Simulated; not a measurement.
# Zr4Si4: results and run times by method

Zr4Si4 has 8 atoms, and is taken here as neutral and with spin multiplicity 1. A run at the MP2/def2-TZVP level (308 basis functions) needed 64 s, on 4 threads of an Arm Neoverse V1, building on an earlier run. Every run below took under five minutes.

Neighbour distances: Zr–Zr 2.74 to 3.48 Å, Zr–Si 2.56 to 2.73 Å, Si–Si 2.33 to 2.43 Å. Single points, computed with an electronic-structure code. Settings: def2-TZVP (308 functions); no search from other starts; core potential; started from an earlier run. Each run used 4 threads of an Arm Neoverse V1.

| Method | Energy (hartree) | Correlation energy (hartree) | HOMO–LUMO gap (eV) | Dipole (D) | Wall time | Notes |
| --- | --- | --- | --- | --- | --- | --- |
| PBE-D4 | −1345.75318 | – | 0.40 | 4.67 | 15 s | also forces |
| r²SCAN-D4 | −1346.20591 | – | 0.57 | – | 31 s |  |
| HF | −1341.60632 | – | 5.18 | – | 51 s |  |
| PBE0-D4 | −1345.69220 | – | 1.62 | – | 28 s |  |
| r²SCANh-D4 | −1346.12227 | – | 1.03 | – | 37 s |  |
| MP2 | −1343.65101 | −2.04466 | – | – | 64 s | 20 frozen orbitals |

No ratio to PBE-D4 is drawn for the higher levels, since the runs differ in settings.

The MP2 run was launched with `dft run in.yaml --threads 4 --pin off --events-out ev --progress --plain --max-ram 6963MiB`.

Times are wall-clock times, each measured once on a shared host, where other jobs can slow it. The times of the program are those of a development build of December 2026. Results belong to these settings; their convergence is not shown here.
